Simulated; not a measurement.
# How long does HSE06 take for RbCdBr3?

The system is a crystal of composition RbCdBr3. A run at the HSE06 level (5 atoms, 2×2×2 k mesh) finished in 6.9 s, on 4 threads of an Arm Neoverse V2. Every run below took under five minutes.

Cell: 5 atoms, space group Pm-3m, edges of 5.503 Å, angles of 90°, 33.34 Å³ per atom. Single points with forces and stress, computed with an electronic-structure code. Settings: no spin polarisation.
- PBE (plane waves to 420 eV with PAW; 6×6×6 mesh; also bands on a path): 3.1 s on 2 threads of an Arm Neoverse V2; gap 0.82 eV, pressure 1.0 GPa
- r²SCAN (plane waves to 500 eV with PAW; 4×4×4 mesh): 2.5 s on 4 threads of an Arm Neoverse V2; gap 1.47 eV, pressure 0.0 GPa
- HSE06 (plane waves to 420 eV with PAW; 2×2×2 mesh; also fields on a grid): 6.9 s on 4 threads of an Arm Neoverse V2; gap 1.93 eV, pressure 0.6 GPa

No ratio to PBE is drawn for r²SCAN or HSE06, since the runs differ in hardware and settings.

Starting cell: 5 atoms, space group Pm-3m, edges of 5.539 Å, angles of 90°, 33.99 Å³ per atom. Relaxation of cell and atoms, run with an electronic-structure code. Settings: plane waves to 500 eV with PAW; a 6×6×6 k mesh; no spin polarisation. r²SCAN took 1.7 min on 1 thread of an Intel Xeon at 2.5 GHz (Skylake/Cascade Lake). Result: relaxed volume 33.36 Å³/atom, gap 1.47 eV.

The HSE06 run was launched with `dft run input.yaml --threads 4 --pin off --max-ram 4608MiB --backend cpu --events-out ev --progress --plain --runs-dir out`.

Each time is the wall time of a single run on a shared host, where other jobs can slow it. The program was a development build of December 2026, and later builds may differ in speed. Gaps are read on the k mesh, which can miss the band edges. Results belong to these settings; their convergence is not shown here.
